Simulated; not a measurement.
# K8Ta8NO23: results and run times by method

The system is a supercell of composition K8Ta8NO23 with a charge of −1 per cell. A run at the HSE06 level (40 atoms, 1×1×1 shifted k mesh) finished in 8.5 s, on one NVIDIA GB200 GPU and 8 threads of an Arm Neoverse V2. Every run below took under a minute.

Cell: 40 atoms, edges of 7.971 Å, angles of 90°, 12.66 Å³ per atom. Single points with forces, populations and analysis of states, computed with an electronic-structure code. Settings: a 1×1×1 shifted k mesh; no spin polarisation; symmetry off.

| Method | Basis | Gap (eV) | Largest force (eV/Å) | Wall time | Hardware |
| --- | --- | --- | --- | --- | --- |
| PBE | PAW, 420 eV | 2.42 | 0.076 | 19 s | 2 threads, AMD EPYC 7R13 (Zen 3) |
| r²SCAN | PAW, 500 eV | 2.73 | 0.201 | 36 s | 2 threads, AMD EPYC 7R13 (Zen 3) |
| HSE06 | PAW, 420 eV | 3.62 | 0.250 | 8.5 s | 1 × NVIDIA GB200 + 8 threads, Arm Neoverse V2 |

No ratio to PBE is drawn for r²SCAN or HSE06, since the runs differ in hardware or settings. From PBE to HSE06 the gap goes from 2.42 to 3.62 eV.

The HSE06 run was launched with `dft run in.yaml --threads 8 --pin off --max-ram 118750MiB --runs-dir r --events-out ev --progress --plain --backend cuda --devices 0, --max-vram 170GiB`.

Times are wall-clock times, each measured once on a host shared with other jobs, which makes it rough. Other jobs may have used the GPU too. The program was a development build of December 2026, and later builds may differ in speed. Gaps lie between the cell's highest filled and lowest empty level on the k mesh. The 1×1×1 mesh is coarse, and a denser one would cost more. The results hold for the settings shown, and need not be converged.
